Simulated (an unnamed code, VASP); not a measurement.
TlAs at 3 levels of theory: results, times and hardware

The system is a crystal of composition TlAs. A run at the HSE06 level (2 atoms, 4×4×4 k mesh) finished in 8.0 min in VASP, with 1 MPI rank on an Intel Xeon 6975P-C (Granite Rapids).

Cell: 2 atoms, space group Pm-3m, edges of 3.656 Å, angles of 90°, 24.44 Å³ per atom. Single points, run with VASP 6.6.1. Settings: no spin polarisation.

Method  Basis                   k mesh  Gap (eV)  Pressure (GPa)  Wall time  Hardware                                          Notes
PBE     PAW (As, Tl_d), 520 eV  6×6×6   none      1.2             6.9 s      1 MPI rank, Intel Xeon 6975P-C (Granite Rapids)
r²SCAN  PAW (As, Tl_d), 550 eV  6×6×6   none      0.0             33 s       1 MPI rank, Intel Xeon Platinum 8375C (Ice Lake)  also fields on a grid
HSE06   PAW (As, Tl_d), 520 eV  4×4×4   none      −1.3            8.0 min    1 MPI rank, Intel Xeon 6975P-C (Granite Rapids)

No ratio to PBE is drawn for r²SCAN or HSE06, since the runs differ in hardware or settings. The times of r²SCAN and HSE06 include a first step with PBE, which took 8.4 s and 4.1 s.

The cell is the same as above. Single points with forces and stress, run with the unnamed code. Settings: no spin polarisation.

Method  Basis        k mesh  Gap (eV)  Pressure (GPa)  Hardware                    Notes
PBE     PAW, 420 eV  6×6×6   none      1.2             4 threads, Arm Neoverse N1  also fields on a grid
r²SCAN  PAW, 500 eV  6×6×6   none      0.0             4 threads, Arm Neoverse V1
HSE06   PAW, 420 eV  4×4×4   none      −1.2            4 threads, Arm Neoverse V1

No ratio to PBE is drawn for r²SCAN or HSE06, since the runs differ in hardware and settings.

Each step of the HSE06 (VASP) run was launched with:
    mpirun -np 1 vasp_std > vasp.out

Each time is the wall time of a single run on a host shared with other jobs, which makes it rough. The results hold for the settings shown, and need not be converged.
